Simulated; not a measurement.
# What PBE and CCSD(T) cost for C6H5O

C6H5O (SMILES [O]c1ccccc1) has 12 atoms, and is taken here as neutral and with spin multiplicity 2. A run at the CCSD(T)/def2-TZVPP level (287 basis functions) finished in 29 s, on one NVIDIA H100 GPU and 2 threads of an AMD EPYC 7R13 (Zen 3).

Neighbour distances: C–O 1.25 Å, C–C 1.37 to 1.44 Å, C–H 1.08 Å. Single points, computed with an electronic-structure code. Settings: unrestricted. Each run used one NVIDIA H100 GPU and 2 threads of an AMD EPYC 7R13 (Zen 3).

| Method | Basis | Energy (hartree) | Correlation energy (hartree) | Dipole (D) | Wall time | Notes |
| --- | --- | --- | --- | --- | --- | --- |
| LDA | def2-TZVPP (287 functions) | −304.27260 | – | – | 4.6 s |  |
| revPBE-D4 | def2-TZVPP (287 functions) | −306.89723 | – | – | 5.5 s |  |
| B97M-V | def2-TZVPP (287 functions) | −306.93745 | – | – | 7.5 s |  |
| r²SCAN-D4 | def2-TZVPP (287 functions) | −306.77734 | – | 3.74 | 4.4 s | also forces |
| HSE06-D4 | def2-TZVPP (287 functions) | −306.57660 | – | – | 4.5 s |  |
| PBE0-D4 | def2-TZVPP (287 functions) | −306.59358 | – | – | 3.9 s |  |
| r²SCANh-D4 | def2-TZVPP (287 functions) | −306.76133 | – | – | 6.5 s |  |
| PBE-QIDH | def2-TZVPP (287 functions) | −306.52132 | – | – | 4.1 s | 7 frozen orbitals |
| MP2 | def2-QZVPP (549 functions) | −306.25811 | −1.15908 | – | 9.0 s | 7 frozen orbitals |
| RPA@PBE | def2-TZVPP (287 functions) | −306.80847 | −1.81212 | – | 8.5 s | 7 frozen orbitals |
| CCSD(T) | def2-TZVPP (287 functions) | −306.29166 | −1.20545 | – | 29 s | 7 frozen orbitals |

No ratio to LDA/def2-TZVPP is drawn for the higher levels, because of different settings or searches for a lower state. ⟨S²⟩ of the unrestricted determinant reaches 1.32, against 0.75 for a pure spin state.

Neighbour distances at the start: C–O 1.26 Å, C–C 1.39 to 1.46 Å, C–H 1.10 Å. Geometry optimisations, computed with an electronic-structure code. Settings: unrestricted.

| Method | Basis | Energy (hartree) | Dipole (D) | Wall time | Hardware |
| --- | --- | --- | --- | --- | --- |
| PBE-D4 | def2-SVP (123 functions) | −306.24165 | 3.47 | 11 s | 4 threads, Intel Xeon at 2.7 GHz |
| r²SCAN-D4 | def2-TZVPP (287 functions) | −306.77746 | 3.75 | 94 s | 4 threads, Arm Neoverse V2 |
| B3LYP-D4 | def2-TZVPP (287 functions) | −306.96819 | 3.87 | 77 s | 4 threads, Arm Neoverse V2 |

No ratio to PBE-D4/def2-SVP is drawn for r²SCAN-D4/def2-TZVPP or B3LYP-D4/def2-TZVPP, since the runs differ in hardware and settings.

The CCSD(T)/def2-TZVPP run was launched with `dft run in.yaml --threads 2 --pin off --events-out ev --progress --plain --max-ram 32768MiB --backend cuda --devices 0, --max-vram 18GiB`.

Times are wall-clock times, each measured once on a shared host, where other jobs can slow it. Other jobs may have used the GPU too. The times of the program are those of a development build of December 2026. Unless noted, its times include a search for a lower state from other starts. Results belong to these settings; their convergence is not shown here.
